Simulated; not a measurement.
# How long does r²SCAN take for Y5F?

The system is a crystal of composition Y5F. A run at the r²SCAN level (6 atoms, 12×12×2 k mesh) took 57 s, on 1 thread of an Arm Neoverse V2. Every run below took under five minutes.

Cell: 6 atoms, space group P-6m2, edges of 3.590, 3.590 and 14.891 Å, angles of 90°, 90° and 120°, 27.70 Å³ per atom. Single points with forces and stress, run with an electronic-structure code. Settings: a 12×12×2 k mesh; no spin polarisation. Each one ran with 1 thread of an Arm Neoverse V2.
- PBE (plane waves to 420 eV with PAW; also bands on a path, DOS, Bader charges, populations and fields on a grid): 2.5 min; no gap, pressure 0.0 GPa, largest force 0.001 eV/Å
- r²SCAN (plane waves to 500 eV with PAW): 57 s; no gap, pressure 0.2 GPa, largest force 0.097 eV/Å

No ratio is drawn from the two times, since the runs differ in settings.

The r²SCAN run was launched with `dft run input.yaml --threads 1 --pin off --max-ram 2560MiB --backend cpu --events-out ev --progress --plain --runs-dir out`.

Each time is the wall time of a single run on a host shared with other jobs, which makes it rough. The times of the program are those of a development build of December 2026. The results hold for the settings shown, and need not be converged.
